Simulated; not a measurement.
# The cost of calculations on B9P9

The system is a slab of composition B9P9. A run at the HSE06 level (18 atoms, 6×4×1 k mesh) needed 1.7 min, on 4 threads of an Intel Xeon 6975P-C (Granite Rapids). Every run below took under five minutes.

Cell: 18 atoms, edges of 3.216, 4.548 and 26.864 Å, angles of 90°. Single points with fields on a grid, run with an electronic-structure code. Settings: plane waves to 420 eV with PAW (an earlier set); no spin polarisation. Each run used 4 threads of an Intel Xeon 6975P-C (Granite Rapids).

| Method | k mesh | Gap (eV) | Wall time | Notes |
| --- | --- | --- | --- | --- |
| PBE | 14×10×1 | 0.37 | 26 s | also forces |
| HSE06 | 6×4×1 | 1.16 | 1.7 min |  |

No ratio is drawn from the two times, since the runs differ in settings.

Another structure of this composition, at the start: 18 atoms, edges of 3.204, 4.531 and 26.814 Å, angles of 90°. Relaxation of the atoms, run with an electronic-structure code. Further output: fields on a grid. Settings: plane waves to 500 eV with PAW (an earlier set); a 10×8×1 k mesh; no spin polarisation. r²SCAN+rVV10 took 3.2 min on 4 threads of an Intel Xeon Platinum 8259CL (Cascade Lake). Result: gap 0.59 eV.

The HSE06 run was launched with `dft run input.yaml --threads 4 --pin off --max-ram 10240MiB --backend cpu --events-out ev --progress --plain --runs-dir out`.

Times are wall-clock times, each measured once on a host shared with other jobs, which makes it rough. The times of the program are those of a development build of December 2026. Gaps lie between the cell's highest filled and lowest empty level on the k mesh. Results belong to these settings; their convergence is not shown here.
